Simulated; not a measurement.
# How long does r²SCAN take for LuYHg2?

The system is a crystal of composition LuYHg2. A relaxation of cell and atoms at the r²SCAN level (4 atoms, 12×12×12 k mesh) took 2.6 min, on 1 thread of an Intel Xeon Platinum 8259CL (Cascade Lake). Every run below took under five minutes.

Starting cell: 4 atoms, space group Fm-3m, edges of 5.176 Å, angles of 60°, 24.51 Å³ per atom. Relaxations of cell and atoms, run with an electronic-structure code. Settings: a 12×12×12 k mesh; no spin polarisation. Each one ran with 1 thread of an Intel Xeon Platinum 8259CL (Cascade Lake).

| Method | Basis | Relaxed volume (Å³/atom) | Gap (eV) | Wall time |
| --- | --- | --- | --- | --- |
| PBE | PAW, 420 eV | 25.17 | none | 80 s |
| r²SCAN | PAW, 500 eV | 24.55 | none | 2.6 min |

No ratio is drawn from the two times, since the runs differ in settings.

The r²SCAN run was launched with `dft run input.yaml --threads 1 --pin off --max-ram 2560MiB --backend cpu --events-out ev --progress --plain --runs-dir out`.

Each time is the wall time of a single run on a host shared with other jobs, which makes it rough. The times of the program are those of a development build of December 2026. The results hold for the settings shown, and need not be converged.
